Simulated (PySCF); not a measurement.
# C4H8BF at 2 levels of theory: results, times and hardware

C4H8BF (SMILES FC1CBCC1) has 14 atoms, and is taken here as neutral and with spin multiplicity 1. An NMR calculation at the PBE0/pcSseg-1 level (142 basis functions) finished in 22 s in PySCF, on 1 thread of an Intel Xeon Platinum 8259CL (Cascade Lake).

Neighbour distances include: C–F 1.42 Å, C–C 1.53 to 1.57 Å, B–C 1.65 to 1.67 Å, C–H 1.10 to 1.23 Å. TDDFT calculation with polarisability, computed with PySCF 2.14.0 (with in-house routines). Settings: def2-SVPD (187 functions); density fitting. ωB97X-D (5 singlets and 2 triplets) took 32 s on 1 thread of an Intel Xeon Platinum 8259CL (Cascade Lake). Result: lowest singlet excitation 5.07 eV, HOMO–LUMO gap 10.49 eV.

The geometry is the same as above. NMR calculation with field gradients, run with PySCF 2.14.0 (with in-house routines). Settings: pcSseg-1 (142 functions); density fitting. PBE0 took 22 s on 1 thread of an Intel Xeon Platinum 8259CL (Cascade Lake). Result: mean C shielding 121.6 ppm, mean H shielding 26.91 ppm, HOMO–LUMO gap 6.65 eV.

Times are wall-clock times, each measured once on a shared host, where other jobs can slow it. The results hold for the settings shown, and need not be converged.
